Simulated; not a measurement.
# What LDA and CCSD(T) cost for CH5F2NSn

CH5F2NSn (SMILES [CH3][Sn]([NH2])([F])[F]) has 10 atoms, and is taken here as neutral and with spin multiplicity 1. A run at the CCSD(T)/def2-TZVPP level (244 basis functions) finished in 73 s, on 4 threads of an AMD EPYC 9R45 (Zen 5). Every run below took under five minutes.

Neighbour distances include: Sn–F 1.92 Å, Sn–N 2.00 Å, Sn–C 2.11 Å, N–H 1.01 Å. Single points, run with an electronic-structure code. Settings: core potential. Each one ran with 4 threads of an AMD EPYC 9R45 (Zen 5).

| Method | Basis | Energy (hartree) | Correlation energy (hartree) | HOMO–LUMO gap (eV) | Dipole (D) | Wall time | Notes |
| --- | --- | --- | --- | --- | --- | --- | --- |
| LDA | def2-TZVPP (244 functions) | −507.62716 | – | 4.59 | – | 0.50 s |  |
| revPBE-D4 | def2-TZVPP (244 functions) | −510.03871 | – | 4.74 | – | 0.70 s |  |
| B97M-V | def2-TZVPP (244 functions) | −509.99541 | – | 5.30 | – | 2.4 s |  |
| r²SCAN-D4 | def2-TZVPP (244 functions) | −510.02133 | – | 5.35 | 2.93 | 1.4 s | also forces |
| HSE06-D4 | def2-TZVPP (244 functions) | −509.76402 | – | 6.40 | – | 1.1 s |  |
| PBE0 | def2-TZVPP (244 functions) | −509.77354 | – | – | – | 0.95 s |  |
| r²SCAN0-D4 | def2-TZVPP (244 functions) | −509.95149 | – | 7.63 | – | 1.5 s |  |
| B2PLYP | def2-TZVPP (244 functions) | −509.68140 | – | – | – | 2.0 s | 8 frozen orbitals |
| MP2 | def2-QZVPP (460 functions) | −509.20197 | −1.51194 | – | – | 6.5 s | 8 frozen orbitals |
| RPA@PBE | def2-TZVPP (244 functions) | −509.43811 | −1.84009 | – | – | 2.0 s | 8 frozen orbitals |
| CCSD(T) | def2-TZVPP (244 functions) | −508.94417 | −1.27202 | – | – | 73 s | 8 frozen orbitals |

On like hardware and at like settings, B2PLYP/def2-TZVPP took about 0.83 times as long as B97M-V/def2-TZVPP, RPA@PBE/def2-TZVPP about 0.83 times and CCSD(T)/def2-TZVPP about 30 times. A ratio under one can come from fewer iterations or a quieter host. No ratio to B97M-V/def2-TZVPP is drawn for PBE0/def2-TZVPP or MP2/def2-QZVPP, because of different settings or a very short run.

The CCSD(T)/def2-TZVPP run was launched with `dft run in.yaml --threads 4 --pin off --events-out ev --progress --plain --max-ram 10444MiB`.

Times are wall-clock times, each measured once on a host shared with other jobs, which makes it rough. The times of the program are those of a development build of December 2026. Unless noted, its times include a search for a lower state from other starts. Results belong to these settings; their convergence is not shown here.
